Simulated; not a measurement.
The cost of calculations on BH3S2O

BH3S2O has 7 atoms, and is taken here as neutral and with spin multiplicity 1. A run at the CCSD(T)/def2-TZVPP level (188 basis functions) took 50 s, on 2 threads of an Arm Neoverse V2. Every run below took under a minute.

Neighbour distances: S–O 1.66 to 1.68 Å, B–S 1.74 Å, S–H 1.35 Å, B–H 1.19 Å. Single points, run with an electronic-structure code. Settings: def2-TZVPP (188 functions). Hardware for each run: 2 threads of an Arm Neoverse V2.

Method     Energy (hartree)  Correlation energy (hartree)  HOMO–LUMO gap (eV)  Wall time  Notes
PBE-D4     −897.83041        –                             –                   1.8 s
r²SCAN-D4  −898.17546        –                             –                   4.2 s
B3LYP-D4   −898.33599        –                             –                   2.8 s
PBE0-D4    −897.89220        –                             5.57                2.7 s
ωB97M-V    −898.20430        –                             –                   8.0 s
CCSD(T)    −897.13715        −0.76614                      –                   50 s       12 frozen orbitals

At the same numerical settings on the same kind of machine, r²SCAN-D4 took about 2.3 times as long as PBE-D4, ωB97M-V about 4.5 times and CCSD(T) about 28 times.

The CCSD(T) run was launched with:
    dft run in.yaml --threads 2 --pin off --events-out ev --progress --plain --max-ram 4352MiB

Times are wall-clock times, each measured once on a shared host, where other jobs can slow it. The times of the program are those of a development build of December 2026. Unless noted, its times include a search for a lower state from other starts. Results belong to these settings; their convergence is not shown here.
